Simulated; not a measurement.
# How long does HSE06 take for In33O48?

The system is a supercell of composition In33O48 with a charge of +3 per cell. A run at the HSE06 level (81 atoms, 1×1×1 shifted k mesh) finished in 39 s, on one NVIDIA GB300 GPU and 8 threads of an Arm Neoverse V2.

Cell: 81 atoms, edges of 10.161 Å, angles of 90°, 12.95 Å³ per atom. Single point with forces, populations and analysis of states, run with an electronic-structure code. Settings: plane waves to 420 eV with PAW; a 1×1×1 shifted k mesh; no spin polarisation; symmetry off. HSE06 took 39 s on one NVIDIA GB300 GPU and 8 threads of an Arm Neoverse V2. Result: gap 3.34 eV, largest force 0.208 eV/Å.

Starting cell: 81 atoms, edges of 10.161 Å, angles of 90°, 12.95 Å³ per atom. Its atoms' positions may differ from those above. Relaxation of the atoms, computed with an electronic-structure code. Further output: populations. Settings: plane waves to 420 eV with PAW; a 1×1×1 shifted k mesh; no spin polarisation; symmetry off. PBEsol took 4.7 s on one NVIDIA GB200 GPU and 8 threads of an Arm Neoverse V2. Result: gap 1.95 eV.

The HSE06 run was launched with `dft run in.yaml --threads 8 --pin off --max-ram 118750MiB --runs-dir r --events-out ev --progress --plain --backend cuda --devices 0,`.

Times are wall-clock times, each measured once on a shared host, where other jobs can slow it. Other jobs may have used the GPU too. The program was a development build of December 2026, and later builds may differ in speed. Gaps lie between the cell's highest filled and lowest empty level on the k mesh. The results hold for the settings shown, and need not be converged.
